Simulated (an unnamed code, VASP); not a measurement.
# NbZn2P3: PBEsol and r²SCAN

The system is a crystal of composition NbZn2P3. A relaxation of cell and atoms at the r²SCAN+rVV10 level (6 atoms, 8×8×8 k mesh) finished in 2.4 min in the unnamed code, on 2 threads of an Intel Xeon Platinum 8488C (Sapphire Rapids).

Starting cell: 6 atoms, space group Immm, edges of 6.552 Å, angles of 150.2°, 135.4° and 54.5°, 16.25 Å³ per atom. Relaxation of cell and atoms, computed with the unnamed code. Further output: fields on a grid. Settings: plane waves to 500 eV with PAW; an 8×8×8 k mesh; no spin polarisation. r²SCAN+rVV10 took 2.4 min on 2 threads of an Intel Xeon Platinum 8488C (Sapphire Rapids). Result: relaxed volume 16.62 Å³/atom, no gap.

The cell is the same as at the start above. Single point with forces, stress and fields on a grid, run with VASP 6.6.1. Settings: plane waves to 500 eV with PAW (Nb_sv, P, Zn); a 6×6×6 k mesh; no spin polarisation; PBEsol. Result: no gap, pressure 0.1 GPa, largest force 0.014 eV/Å.

The r²SCAN+rVV10 run was launched with `dft run input.yaml --threads 2 --pin off --max-ram 2211MiB --backend cpu --events-out ev --progress --plain --runs-dir out`.

Times are wall-clock times, each measured once on a shared host, where other jobs can slow it. The unnamed code was a development build of December 2026, and later builds may differ in speed. The results hold for the settings shown, and need not be converged.
